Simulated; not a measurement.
# C4MoN4O4 at 6 levels of theory: results, times and hardware

C4MoN4O4 has 13 atoms, and is taken here as neutral and with spin multiplicity 3, which need not be its ground state. A run at the MP2/def2-SVP level (199 basis functions) needed 14 s, on 4 threads of an Intel Xeon Platinum 8259CL (Cascade Lake), building on an earlier run. Every run below took under a minute.

Neighbour distances: Mo–N 1.92 Å, C–O 1.18 Å, C–N 1.22 Å. Single points, run with an electronic-structure code. Settings: unrestricted; no search from other starts; core potential; started from an earlier run. Hardware for each run: 4 threads of an Intel Xeon Platinum 8259CL (Cascade Lake).

| Method | Basis | Energy (hartree) | Correlation energy (hartree) | Wall time | Notes |
| --- | --- | --- | --- | --- | --- |
| PBE-D4 | def2-TZVP (412 functions) | −740.32463 | – | 10 s |  |
| r²SCAN-D4 | def2-TZVP (412 functions) | −740.69192 | – | 17 s |  |
| BHLYP-D4 | def2-TZVP (412 functions) | −740.48480 | – | 44 s |  |
| PBE0-D4 | def2-TZVP (412 functions) | −740.22379 | – | 33 s |  |
| PBE-QIDH | def2-TZVP (412 functions) | −739.99162 | – | 50 s | 12 frozen orbitals |
| MP2 | def2-SVP (199 functions) | −738.01022 | −2.14282 | 14 s | 12 frozen orbitals |

No ratio to PBE-D4/def2-TZVP is drawn for the higher levels, because of different settings or a start from an earlier run.

The MP2/def2-SVP run was launched with `dft run in.yaml --threads 4 --pin off --events-out ev --progress --plain --max-ram 6963MiB`.

Times are wall-clock times, each measured once on a host shared with other jobs, which makes it rough. The program was a development build of December 2026, and later builds may differ in speed. Results belong to these settings; their convergence is not shown here.
